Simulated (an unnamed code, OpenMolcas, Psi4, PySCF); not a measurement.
# The cost of calculations on BH2Cl

BH2Cl (SMILES [BH2-]Cl) has 4 atoms, and is taken here with a charge of −1 and with spin multiplicity 2.

Neighbour distances: B–Cl 1.92 Å, B–H 1.21 Å. Single points, run with the unnamed code. Settings: STO-3G (16 functions); unrestricted. Each run used 1 thread of an Arm Neoverse V1.

| Method | Energy (hartree) | Correlation energy (hartree) | Wall time | Notes |
| --- | --- | --- | --- | --- |
| PBE | −480.55420 | – | 1.2 s |  |
| revPBE | −480.71887 | – | 1.2 s |  |
| r²SCAN | −480.79022 | – | 2.9 s |  |
| HF | −479.98850 | – | 0.08 s |  |
| B3LYP | −480.81448 | – | 1.2 s |  |
| PBE0 | −480.64171 | – | 1.3 s |  |
| ωB97M-V | −480.83800 | – | 15 s |  |
| B2PLYP | −480.58636 | – | 1.4 s | 6 frozen orbitals |
| MP2 | −480.02005 | −0.03155 | 0.10 s | 6 frozen orbitals |
| RPA@PBE | −480.06512 | −0.08202 | 1.4 s | 6 frozen orbitals |
| CCSD(T) | −480.03464 | −0.04614 | 0.16 s | 6 frozen orbitals |
| CCSDT | −480.03476 | −0.04626 | 0.38 s | 6 frozen orbitals |
| CCSDT(Q) | −480.03474 | −0.04624 | 0.58 s | 6 frozen orbitals |
| CCSDTQ | −480.03473 | −0.04623 | 24 s | 6 frozen orbitals |
| full CI | −480.03473 | – | 0.26 s | 6 frozen orbitals |

No ratio to PBE is drawn for the higher levels, because of different settings or searches for a lower state.

The geometry is the same as above. Single points, run with Psi4 1.11. Settings: unrestricted.

| Method | Basis | Energy (hartree) | Correlation energy (hartree) | Hardware | Notes |
| --- | --- | --- | --- | --- | --- |
| TPSSh | heavy-aug-cc-pVTZ (124 functions) | −488.45534 | – | 1 thread, Intel Xeon 6975P-C (Granite Rapids) | ZORA; density fitting |
| DSD-PBEP86 | cc-pVTZ (92 functions) | −485.91083 | – | 1 thread, Intel Xeon Platinum 8488C (Sapphire Rapids) | 6 frozen orbitals; density fitting for correlation |
| MP3 | 6-31G* (38 functions) | −485.55840 | −0.24080 | 1 thread, Intel Xeon 6975P-C (Granite Rapids) | no frozen orbitals; fitted SCF; Cartesian functions |

No ratio to TPSSh/heavy-aug-cc-pVTZ is drawn for DSD-PBEP86/cc-pVTZ or MP3/6-31G*, since the runs differ in hardware or settings. The highest filled level lies above zero in at least one run, where the extra charge is then held only by the finite basis.

The geometry is the same as above. Single points, run with PySCF 2.14.0. Settings: STO-3G (16 functions); unrestricted. Each one ran with 1 thread of an Arm Neoverse V2.

| Method | Energy (hartree) | Correlation energy (hartree) | Notes |
| --- | --- | --- | --- |
| PBE | −480.55420 | – |  |
| r²SCAN | −480.79020 | – |  |
| B3LYP | −480.81448 | – |  |
| B2PLYP | −480.58636 | – | 6 frozen orbitals |
| MP2 | −480.02005 | −0.03155 | 6 frozen orbitals |
| CISD | −480.03352 | −0.04502 | 6 frozen orbitals |
| CCSD(T) | −480.03464 | −0.04614 | 6 frozen orbitals |
| CCSDT | −480.03476 | −0.04626 | 6 frozen orbitals |

The highest filled level lies above zero in at least one run, where the extra charge is then held only by the finite basis. CCSDT lies 0.12 millihartree below CCSD(T).

The geometry is the same as above. Single points, run with OpenMolcas 26.06. Settings: STO-3G (16 functions); unrestricted. Each one ran with 1 thread of an Arm Neoverse V2.

| Method | Energy (hartree) |
| --- | --- |
| PBE | −480.55421 |
| r²SCAN | −480.79027 |
| HF | −479.98850 |
| B3LYP | −480.81448 |

The highest filled level lies above zero in at least one run, where the extra charge is then held only by the finite basis.

The DSD-PBEP86/cc-pVTZ run was launched with `psi4 bclh2.dat bclh2.out -n 1`.

Each time is the wall time of a single run on a host shared with other jobs, which makes it rough. The unnamed code was a development build of December 2026, and later builds may differ in speed. Unless noted, its times include a search for a lower state from other starts. Results belong to these settings; their convergence is not shown here.
